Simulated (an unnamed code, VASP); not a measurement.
# The cost of calculations on Mg5O5

The system is a slab of composition Mg5O5. A run at the HSE06 level (10 atoms, 6×6×1 k mesh) finished in 23 s in the unnamed code, on 8 threads of an Arm Neoverse V1.

Starting cell: 10 atoms, edges of 2.973, 2.973 and 23.409 Å, angles of 90°. Relaxation of the atoms, computed with VASP 6.6.1. Settings: plane waves to 520 eV with PAW (Mg, O); a 14×14×1 k mesh; no spin polarisation; r²SCAN. Result: gap 4.30 eV.

A busy host probably lengthened the run of r²SCAN.

Another structure of this composition: 10 atoms, edges of 2.980, 2.980 and 24.479 Å, angles of 90°. Single point, run with the unnamed code. Settings: plane waves to 420 eV with PAW (an earlier set); a 6×6×1 k mesh; no spin polarisation. HSE06 took 23 s on 8 threads of an Arm Neoverse V1. Result: gap 5.01 eV.

The HSE06 run was launched with `dft run input.yaml --threads 8 --pin off --max-ram 18432MiB --backend cpu --events-out ev --progress --plain --runs-dir out`.

Each time is the wall time of a single run on a shared host, where other jobs can slow it. The times of the unnamed code are those of a development build of December 2026. Gaps lie between the cell's highest filled and lowest empty level on the k mesh. The results hold for the settings shown, and need not be converged.
